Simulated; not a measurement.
# What PBE and RPA@PBE cost for Zr3O4

Zr3O4 has 7 atoms, and is taken here with a charge of +1 and with spin multiplicity 2. A run at the RPA@PBE/def2-TZVP level (244 basis functions) needed 21 s, on 4 threads of an Arm Neoverse V1, building on an earlier run. Every run below took under a minute.

Neighbour distances: Zr–Zr 2.96 to 3.00 Å, Zr–O 1.85 to 2.08 Å. Single points, run with an electronic-structure code. Settings: unrestricted; no search from other starts. Each one ran with 4 threads of an Arm Neoverse V1.

| Method | Basis | Energy (hartree) | Correlation energy (hartree) | Wall time | Notes |
| --- | --- | --- | --- | --- | --- |
| BLYP-D4 | def2-TZVP (244 functions) | −442.23049 | – | 23 s | core potential; started from an earlier run |
| PBE-D4 | def2-TZVP (244 functions) | −442.06318 | – | 15 s | core potential; started from an earlier run; also forces |
| r²SCAN-D4 | def2-TZVP (244 functions) | −442.24639 | – | 46 s | core potential; started from an earlier run |
| HF | STO-3G (101 functions) | −10805.49281 | – | 9.0 s |  |
| LC-ωPBE | def2-TZVP (244 functions) | −442.12330 | – | 28 s | core potential; started from an earlier run |
| PBE0-D4 | def2-TZVP (244 functions) | −441.94678 | – | 33 s | core potential; started from an earlier run |
| B2PLYP | def2-TZVP (244 functions) | −441.83687 | – | 24 s | 4 frozen orbitals; core potential; started from an earlier run |
| MP2 | def2-TZVP (244 functions) | −441.12105 | −1.81111 | 13 s | 4 frozen orbitals; core potential; started from an earlier run |
| RPA@PBE | def2-TZVP (244 functions) | −441.80998 | −2.67010 | 21 s | 4 frozen orbitals; core potential; started from an earlier run |

No ratio to PBE-D4/def2-TZVP is drawn for the higher levels, since the runs differ in settings. ⟨S²⟩ of the unrestricted determinant reaches 1.63, against 0.75 for a pure spin state.

The RPA@PBE/def2-TZVP run was launched with `dft run in.yaml --threads 4 --pin off --events-out ev --progress --plain --max-ram 4787MiB`.

Times are wall-clock times, each measured once on a shared host, where other jobs can slow it. The times of the program are those of a development build of December 2026. Results belong to these settings; their convergence is not shown here.
